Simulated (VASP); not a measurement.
How long does r²SCAN take for ZnPb2?

The system is a crystal of composition ZnPb2. A run at the r²SCAN level (3 atoms, 15×15×18 k mesh) took 24 min in VASP, with 1 MPI rank on an Intel Xeon.

Cell: 3 atoms, space group P4/mmm, edges of 4.939, 4.939 and 3.603 Å, angles of 90°, 29.30 Å³ per atom. Single points with forces and stress, run with VASP 6.6.1. Settings: no spin polarisation.

Method  Basis                   k mesh    Gap (eV)  Pressure (GPa)  Wall time  Hardware
PBE     PAW (Pb_d, Zn), 500 eV  10×10×12  none      0.0             2.7 min    1 MPI rank, AMD EPYC (Zen 5)
r²SCAN  PAW (Pb_d, Zn), 550 eV  15×15×18  none      −1.6            24 min     1 MPI rank, Intel Xeon

No cost ratio is given, since the runs differ in hardware and settings. The time of r²SCAN includes a first step with PBE, which took 5.6 min.

Each step of the r²SCAN run was launched with:
    mpirun -np 1 vasp_std > vasp.out

Times are wall-clock times, each measured once on a shared host, where other jobs can slow it. The results hold for the settings shown, and need not be converged.
